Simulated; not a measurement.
# What HF and r²SCAN cost for CFO2S

CFO2S (SMILES F[S].[O][C][O]) has 5 atoms, and is taken here as neutral and with spin multiplicity 2. A run at the r²SCAN-D4/def2-SVP level (74 basis functions) took 4.2 s, on 1 thread of an Arm Neoverse V2.

Neighbour distances: S–F 1.63 Å, C–O 1.14 Å. No bond of normal length joins CO2 and SF, which come within 2.97 Å. Single points, computed with an electronic-structure code. Settings: unrestricted. Each one ran with 1 thread of an Arm Neoverse V2.

| Method | Basis | Energy (hartree) | Wall time | Notes |
| --- | --- | --- | --- | --- |
| r²SCAN-D4 | def2-SVP (74 functions) | −686.03187 | 4.2 s | no search from other starts |
| HF | STO-3G (29 functions) | −676.20897 | 0.44 s |  |

No ratio is drawn from the two times, since the runs differ in settings.

The r²SCAN-D4/def2-SVP run was launched with `dft run input.yaml --threads 1 --pin off --max-ram 2610MiB --events-out events.jsonl --progress --plain --runs-dir runs`.

Each time is the wall time of a single run on a shared host, where other jobs can slow it. The program was a development build of December 2026, and later builds may differ in speed. Unless noted, its times include a search for a lower state from other starts. Results belong to these settings; their convergence is not shown here.
